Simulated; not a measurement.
# Timings for C2H4BN: PBE, CCSD(T) and more

C2H4BN (SMILES BN1C=C1) has 8 atoms, and is taken here as neutral and with spin multiplicity 1. A run at the CCSD(T)/def2-TZVPP level (180 basis functions) needed 59 s, on 2 threads of an Arm Neoverse N1. Every run below took under five minutes.

Neighbour distances include: C–N 1.44 Å, B–N 1.37 Å, C–C 1.28 Å, C–H 1.07 Å. Single points, computed with an electronic-structure code. Settings: def2-TZVPP (180 functions). Each run used 2 threads of an Arm Neoverse N1.

| Method | Energy (hartree) | Correlation energy (hartree) | HOMO–LUMO gap (eV) | Wall time | Notes |
| --- | --- | --- | --- | --- | --- |
| PBE-D4 | −157.95080 | – | – | 2.7 s |  |
| r²SCAN-D4 | −158.05630 | – | – | 5.5 s |  |
| B3LYP-D4 | −158.17147 | – | – | 3.6 s |  |
| PBE0-D4 | −157.96057 | – | 5.21 | 3.7 s |  |
| ωB97M-V | −158.08548 | – | – | 11 s |  |
| CCSD(T) | −157.80092 | −0.67744 | – | 59 s | 4 frozen orbitals |

At the same numerical settings on the same kind of machine, r²SCAN-D4 took about 2.0 times as long as PBE-D4, ωB97M-V about 4.1 times and CCSD(T) about 22 times.

The CCSD(T) run was launched with `dft run in.yaml --threads 2 --pin off --events-out ev --progress --plain --max-ram 4352MiB`.

Each time is the wall time of a single run on a shared host, where other jobs can slow it. The program was a development build of December 2026, and later builds may differ in speed. Unless noted, its times include a search for a lower state from other starts. Results belong to these settings; their convergence is not shown here.
